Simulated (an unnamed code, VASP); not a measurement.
# Cr3In at 2 levels of theory: results, times and hardware

The system is a crystal of composition Cr3In. A relaxation of cell and atoms at the r²SCAN level (8 atoms, 4×4×4 k mesh) needed 82 s in the unnamed code, on 1 thread of an Intel Xeon Platinum 8259CL (Cascade Lake).

Starting cell: 8 atoms, space group Pm-3n, edges of 5.062 Å, angles of 90°, 16.21 Å³ per atom. Relaxation of cell and atoms, run with the unnamed code. Settings: plane waves to 500 eV with PAW; a 4×4×4 k mesh; no spin polarisation. r²SCAN took 82 s on 1 thread of an Intel Xeon Platinum 8259CL (Cascade Lake). Result: relaxed volume 13.46 Å³/atom, no gap.

The starting cell is the same as at the start above. Relaxation of cell and atoms, run with VASP 6.6.1. Settings: plane waves to 600 eV with PAW (Cr_pv, In_d); a 4×4×4 k mesh; no spin polarisation; PBE with 1 MPI rank on an Intel Xeon Platinum 8559C (Emerald Rapids). Result: relaxed volume 13.78 Å³/atom, no gap.

The r²SCAN run was launched with `dft run input.yaml --threads 1 --pin off --max-ram 2560MiB --backend cpu --events-out ev --progress --plain --runs-dir out`.

Times are wall-clock times, each measured once on a shared host, where other jobs can slow it. The times of the unnamed code are those of a development build of December 2026. The results hold for the settings shown, and need not be converged.
